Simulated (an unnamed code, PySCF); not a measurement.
# Timings for C8H10: KT2, PBE0 and more

C8H10 (SMILES C=CCC1C=CC=C1) has 18 atoms, and is taken here as neutral and with spin multiplicity 1. A TDDFT calculation at the PBE0/def2-SVPD level (240 basis functions) took 41 s in PySCF, on 1 thread of an Arm Neoverse V2.

Neighbour distances: C–C 1.32 to 1.54 Å, C–H 1.07 to 1.10 Å. TDDFT calculations with polarisability, computed with PySCF 2.14.0 (with in-house routines). Settings: def2-SVPD (240 functions); density fitting. Each run used 1 thread of an Arm Neoverse V2.

| Method | Lowest singlet excitation (eV) | HOMO–LUMO gap (eV) | Wall time | Notes |
| --- | --- | --- | --- | --- |
| KT2 | 4.47 | 3.74 | 44 s | 3 singlets and 2 triplets |
| PBE0 | 4.97 | 5.71 | 41 s | 6 singlets and 2 triplets |

No cost ratio is given, since the runs differ in settings.

Neighbour distances: C–C 1.32 to 1.54 Å, C–H 1.07 to 1.10 Å. Single point, run with the unnamed code. Settings: def2-SVP (162 functions); no search from other starts. r²SCAN-D4 result: energy −310.38600 hartree.

The r²SCAN-D4/def2-SVP run was launched with `dft run input.yaml --threads 4 --pin off --max-ram 8700MiB --events-out events.jsonl --progress --plain --runs-dir runs`.

Each time is the wall time of a single run on a shared host, where other jobs can slow it. The results hold for the settings shown, and need not be converged.
